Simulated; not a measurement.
# Timings for SnGeO4: PBE, HSE06 and more

The system is a crystal of composition SnGeO4. A run at the HSE06 level (12 atoms, 4×4×4 k mesh) finished in 82 s, on one NVIDIA H100 GPU and 2 threads of an AMD EPYC 7R13 (Zen 3).

Cell: 12 atoms, space group P-42_1m, edges of 4.584, 4.584 and 6.084 Å, angles of 90°, 10.65 Å³ per atom. Single points with forces, stress and bands on a path, computed with an electronic-structure code. Settings: no spin polarisation. Hardware for each run: one NVIDIA H100 GPU and 2 threads of an AMD EPYC 7R13 (Zen 3).
- PBE (plane waves to 420 eV with PAW; 6×6×4 mesh; also fields on a grid): 7.5 s; gap 1.18 eV, pressure 9.2 GPa, largest force 0.076 eV/Å
- r²SCAN (plane waves to 500 eV with PAW; 6×6×4 mesh; also fields on a grid): 4.9 s; gap 1.85 eV, pressure 0.0 GPa, largest force 0.003 eV/Å
- HSE06 (plane waves to 420 eV with PAW; 4×4×4 mesh): 82 s; gap 2.99 eV, pressure −1.4 GPa, largest force 0.096 eV/Å
- PBE0 (plane waves to 420 eV with PAW; 4×4×4 mesh): 84 s; gap 3.71 eV, pressure −1.5 GPa, largest force 0.097 eV/Å

No ratio to PBE is drawn for r²SCAN, HSE06 or PBE0, since the runs differ in settings.

Starting cell: 12 atoms, space group P-42_1m, edges of 4.659, 4.659 and 6.155 Å, angles of 90°, 11.13 Å³ per atom. Relaxations of cell and atoms, computed with an electronic-structure code. Settings: a 6×6×4 k mesh; no spin polarisation. Each one ran with one NVIDIA H100 GPU and 2 threads of an AMD EPYC 7R13 (Zen 3).
- PBEsol (plane waves to 420 eV with PAW): 30 s; relaxed volume 10.76 Å³/atom, gap 0.98 eV
- r²SCAN (plane waves to 500 eV with PAW; also fields on a grid): 16 s; relaxed volume 10.65 Å³/atom, gap 1.85 eV

No ratio is drawn from the two times, since the runs differ in settings.

Times are wall-clock times, each measured once on a host shared with other jobs, which makes it rough. Other jobs may have used the GPU too. The program was a development build of December 2026, and later builds may differ in speed. Gaps are read on the k mesh, which can miss the band edges. The results hold for the settings shown, and need not be converged.
